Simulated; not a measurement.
# CMgSeZn: results and run times by method

CMgSeZn has 4 atoms, and is taken here as neutral and with spin multiplicity 1. A run at the r²SCAN-D4/def2-SVP level (95 basis functions) finished in 2.3 s, on 2 threads of an Arm Neoverse V2. Every run below took under ten seconds.

Neighbour distances include: Zn–Se 2.94 Å, Mg–Se 3.26 Å, Mg–Zn 2.69 Å, C–Se 1.73 Å. Single points, run with an electronic-structure code. Each run used 2 threads of an Arm Neoverse V2.

| Method | Basis | Energy (hartree) | Wall time | Notes |
| --- | --- | --- | --- | --- |
| r²SCAN-D4 | def2-SVP (95 functions) | −4418.32011 | 2.3 s | no search from other starts |
| HF | STO-3G (50 functions) | −4365.16063 | 1.9 s |  |

No ratio is drawn from the two times, since the runs differ in settings.

The r²SCAN-D4/def2-SVP run was launched with `dft run input.yaml --threads 2 --pin off --max-ram 4350MiB --events-out events.jsonl --progress --plain --runs-dir runs`.

Each time is the wall time of a single run on a shared host, where other jobs can slow it. The program was a development build of December 2026, and later builds may differ in speed. Unless noted, its times include a search for a lower state from other starts. Results belong to these settings; their convergence is not shown here.
